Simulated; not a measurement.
# YTiGe at 3 levels of theory: results, times and hardware

The system is a crystal of composition YTiGe. A relaxation of cell and atoms at the r²SCAN level (6 atoms, 8×8×4 k mesh) took 2.1 min, on 2 threads of an Arm Neoverse V1.

Starting cell: 6 atoms, space group P4/nmm, edges of 4.049, 4.049 and 7.630 Å, angles of 90°, 20.85 Å³ per atom. Relaxations of cell and atoms, run with an electronic-structure code. Settings: an 8×8×4 k mesh; no spin polarisation. Each run used 2 threads of an Arm Neoverse V1.

| Method | Basis | Relaxed volume (Å³/atom) | Gap (eV) | Wall time |
| --- | --- | --- | --- | --- |
| PBE | PAW (an earlier set), 420 eV | 21.13 | none | 60 s |
| PBEsol | PAW (an earlier set), 420 eV | 20.35 | none | 70 s |
| r²SCAN | PAW (an earlier set), 500 eV | 21.00 | none | 2.1 min |

No ratio to PBE is drawn for r²SCAN, since the runs differ in settings.

The r²SCAN run was launched with `dft run input.yaml --threads 2 --pin off --max-ram 5632MiB --backend cpu --events-out ev --progress --plain --runs-dir out`.

Each time is the wall time of a single run on a shared host, where other jobs can slow it. The program was a development build of December 2026, and later builds may differ in speed. The results hold for the settings shown, and need not be converged.
